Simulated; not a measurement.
What HF and r²SCAN cost for GeSiNH6

GeSiNH6 has 9 atoms, and is taken here with a charge of +1 and with spin multiplicity 1. A run at the r²SCAN-D4/def2-SVP level (94 basis functions) took 0.68 s, on 2 threads of an Intel Xeon 6975P-C (Granite Rapids). Every run below took under ten seconds.

Neighbour distances: Si–N 1.68 Å, Ge–H 1.62 to 1.77 Å, Si–H 1.45 Å, N–H 1.01 Å. No bond of normal length joins GeH2 and SiNH4, which come within 2.00 Å. Single points, run with an electronic-structure code. Hardware for each run: 2 threads of an Intel Xeon 6975P-C (Granite Rapids).

Method     Basis                    Energy (hartree)  HOMO–LUMO gap (eV)  Wall time  Notes
r²SCAN-D4  def2-SVP (94 functions)  −2424.08882       2.79                0.68 s     no search from other starts
HF         STO-3G (38 functions)    −2394.32813       –                   0.12 s

No ratio is drawn from the two times, since the runs differ in settings.

The r²SCAN-D4/def2-SVP run was launched with:
    dft run input.yaml --threads 2 --pin off --max-ram 4350MiB --events-out events.jsonl --progress --plain --runs-dir runs

Times are wall-clock times, each measured once on a shared host, where other jobs can slow it. The program was a development build of December 2026, and later builds may differ in speed. Unless noted, its times include a search for a lower state from other starts. The results hold for the settings shown, and need not be converged.
